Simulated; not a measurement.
# Timings for CH2MgTe: HF and r²SCAN

CH2MgTe has 5 atoms, and is taken here as neutral and with spin multiplicity 1. A run at the r²SCAN-D4/def2-SVP level (68 basis functions) finished in 1.1 s, on 2 threads of an Intel Xeon at 2.7 GHz. Every run below took under ten seconds.

Neighbour distances include: Mg–Te 3.49 Å, C–Te 2.12 Å, Mg–C 2.08 Å, Te–H 1.66 Å. Single points, computed with an electronic-structure code. Each one ran with 2 threads of an Intel Xeon at 2.7 GHz.

| Method | Basis | Energy (hartree) | Wall time | Notes |
| --- | --- | --- | --- | --- |
| r²SCAN-D4 | def2-SVP (68 functions) | −507.23627 | 1.1 s | no search from other starts; core potential |
| HF | STO-3G (43 functions) | −6782.61740 | 0.32 s |  |

No ratio is drawn from the two times, since the runs differ in settings.

The r²SCAN-D4/def2-SVP run was launched with `dft run input.yaml --threads 2 --pin off --max-ram 4350MiB --events-out events.jsonl --progress --plain --runs-dir runs`.

Each time is the wall time of a single run on a shared host, where other jobs can slow it. The program was a development build of December 2026, and later builds may differ in speed. Unless noted, its times include a search for a lower state from other starts. The results hold for the settings shown, and need not be converged.
